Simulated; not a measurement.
GaSiH3O2ClF at 11 levels of theory: results, times and hardware

GaSiH3O2ClF (SMILES O[Si](O)(F)[GaH][Cl]) has 9 atoms, and is taken here as neutral and with spin multiplicity 1. A run at the CCSD(T)/def2-SVP level (125 basis functions) needed 13 s, on 4 threads of an Arm Neoverse V2. Every run below took under a minute.

Neighbour distances include: Ga–Cl 2.17 Å, Ga–Si 2.40 Å, Si–F 1.60 Å, Si–O 1.62 to 1.63 Å. Single points, computed with an electronic-structure code. Each run used 4 threads of an Arm Neoverse V2.

Method     Basis                       Energy (hartree)  Correlation energy (hartree)  HOMO–LUMO gap (eV)  Dipole (D)  Wall time  Notes
LDA        def2-TZVPP (267 functions)  −2919.64216       –                             3.68                –           1.8 s
revPBE-D4  def2-TZVPP (267 functions)  −2926.66265       –                             3.89                –           2.9 s
B97M-V     def2-TZVPP (267 functions)  −2926.37766       –                             4.23                –           13 s
r²SCAN-D4  def2-TZVPP (267 functions)  −2926.84645       –                             4.30                1.62        7.5 s      also forces
BHLYP-D4   def2-TZVPP (267 functions)  −2926.90378       –                             7.72                –           6.0 s
HSE06-D4   def2-TZVPP (267 functions)  −2926.22151       –                             5.05                –           6.0 s
PBE0-D4    def2-TZVPP (267 functions)  −2926.24706       –                             5.82                –           5.5 s
B2PLYP     def2-TZVPP (267 functions)  −2926.26353       –                             –                   –           7.5 s      22 frozen orbitals
MP2        def2-TZVPP (267 functions)  −2924.23026       −1.24844                      –                   –           4.7 s      22 frozen orbitals
RPA@PBE    def2-TZVPP (267 functions)  −2924.81367       −1.92746                      –                   –           7.0 s      22 frozen orbitals
CCSD(T)    def2-SVP (125 functions)    −2923.15910       −1.02742                      –                   –           13 s       22 frozen orbitals

On like hardware and at like settings, B2PLYP/def2-TZVPP took about 4.3 times as long as LDA/def2-TZVPP, MP2/def2-TZVPP about 2.7 times and RPA@PBE/def2-TZVPP about 4.0 times. No ratio to LDA/def2-TZVPP is drawn for r²SCAN-D4/def2-TZVPP or CCSD(T)/def2-SVP, since the runs differ in settings.

The CCSD(T)/def2-SVP run was launched with:
    dft run in.yaml --threads 4 --pin off --events-out ev --progress --plain --max-ram 10444MiB

Each time is the wall time of a single run on a host shared with other jobs, which makes it rough. The times of the program are those of a development build of December 2026. Unless noted, its times include a search for a lower state from other starts. The results hold for the settings shown, and need not be converged.
